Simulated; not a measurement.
Si19N24 at 2 levels of theory: results, times and hardware

The system is a supercell of composition Si19N24 with a charge of +3 per cell. A run at the HSE06 level (43 atoms, 1×1×1 shifted k mesh) took 86 s, on 7 threads of an Arm Neoverse V2. Every run below took under five minutes.

Starting cell: 43 atoms, edges of 7.625, 7.625 and 8.731 Å, angles of 90°, 90° and 120°, 10.22 Å³ per atom. Relaxation of the atoms, run with an electronic-structure code. Further output: populations. Settings: plane waves to 420 eV with PAW; a 1×1×1 shifted k mesh; spin-polarised; symmetry off. PBEsol took 27 s on 7 threads of an Arm Neoverse V2. Result: gap 0.69 eV, net moment 1.00 μB.

Cell: 43 atoms, edges of 7.625, 7.625 and 8.731 Å, angles of 90°, 90° and 120°, 10.22 Å³ per atom. Its atoms' positions may differ from those above. Single point with forces, populations and analysis of states, run with an electronic-structure code. Settings: plane waves to 420 eV with PAW; a 1×1×1 shifted k mesh; spin-polarised; symmetry off. HSE06 took 86 s on 7 threads of an Arm Neoverse V2. Result: gap 2.11 eV, largest force 0.523 eV/Å, net moment 1.00 μB.

The forces show that the atoms are well away from equilibrium.

The HSE06 run was launched with:
    dft run in.yaml --threads 7 --pin off --max-ram 26600MiB --runs-dir r --events-out ev --progress --plain

Each time is the wall time of a single run on a host shared with other jobs, which makes it rough. The times of the program are those of a development build of December 2026. With spin, its times can include a search for a lower state. Gaps lie between the cell's highest filled and lowest empty level on the k mesh. The 1×1×1 mesh is coarse, and a denser one would cost more. Results belong to these settings; their convergence is not shown here.
